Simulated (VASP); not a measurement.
# What PBE and r²SCAN cost for NaCl

The system is a periodic cell of composition NaCl. A run at the r²SCAN level (2 atoms, 3×3×3 k mesh) finished in 3.6 min in VASP, with 1 MPI rank on an AMD EPYC (Zen 5).

Cell: 2 atoms, edges of 3.988 Å, angles of 60°, 22.43 Å³ per atom. Single points with forces, stress and populations, computed with VASP 6.6.1. Settings: a 3×3×3 k mesh; noncollinear spin.

| Method | Basis | Gap (eV) | Pressure (GPa) | Largest force (eV/Å) | Wall time | Hardware |
| --- | --- | --- | --- | --- | --- | --- |
| PBE | PAW (Cl, Na_pv), 500 eV | 5.10 | 0.9 | 0.047 | 88 s | 1 MPI rank, AMD EPYC 7R13 (Zen 3) |
| r²SCAN | PAW (Cl, Na_pv), 550 eV | 5.91 | −0.5 | 0.050 | 3.6 min | 1 MPI rank, AMD EPYC (Zen 5) |

No ratio is drawn from the two times, since the runs differ in hardware and settings. The time of r²SCAN includes a first step with PBE, which took 26 s.

Each step of the r²SCAN run was launched with `mpirun -np 1 vasp_ncl > vasp.out`.

Each time is the wall time of a single run on a host shared with other jobs, which makes it rough. Gaps are read on the k mesh, which can miss the band edges. The results hold for the settings shown, and need not be converged.
